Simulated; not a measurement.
# What r²SCAN and CCSD(T) cost for SiN2S

SiN2S (SMILES S=[si]1nn1) has 4 atoms, and is taken here as neutral and with spin multiplicity 1. A run at the CCSD(T)/def2-TZVPP level (146 basis functions) took 14 s, on 1 thread of an Intel Xeon 6975P-C (Granite Rapids). Every run below took under a minute.

Neighbour distances: Si–S 1.93 Å, Si–N 1.74 Å, N–N 1.29 Å. Single points, computed with an electronic-structure code. Each run used 1 thread of an Intel Xeon 6975P-C (Granite Rapids).

| Method | Basis | Energy (hartree) | Correlation energy (hartree) | HOMO–LUMO gap (eV) | Dipole (D) | Wall time | Notes |
| --- | --- | --- | --- | --- | --- | --- | --- |
| PBE0 | def2-TZVPD (163 functions) | −796.79487 | – | 3.99 | 0.47 | 4.8 s | also forces |
| CCSD(T) | def2-TZVPP (146 functions) | −796.05379 | −0.70611 | – | – | 14 s | 12 frozen orbitals |

No cost ratio is given, since the runs differ in settings.

Another geometry was used too. Neighbour distances: Si–S 1.98 Å, Si–N 1.74 to 1.75 Å, N–N 1.27 Å. Single point, run with an electronic-structure code. Settings: def2-SVP (64 functions); no search from other starts. r²SCAN-D4 took 1.2 s on 1 thread of an Intel Xeon 6975P-C (Granite Rapids). Result: energy −796.69146 hartree, HOMO–LUMO gap 1.82 eV.

The CCSD(T)/def2-TZVPP run was launched with `dft run input.yaml --threads 1 --pin off --max-ram 2610MiB --events-out events.jsonl --progress --plain --runs-dir runs`.

Times are wall-clock times, each measured once on a shared host, where other jobs can slow it. The times of the program are those of a development build of December 2026. Unless noted, its times include a search for a lower state from other starts. The results hold for the settings shown, and need not be converged.
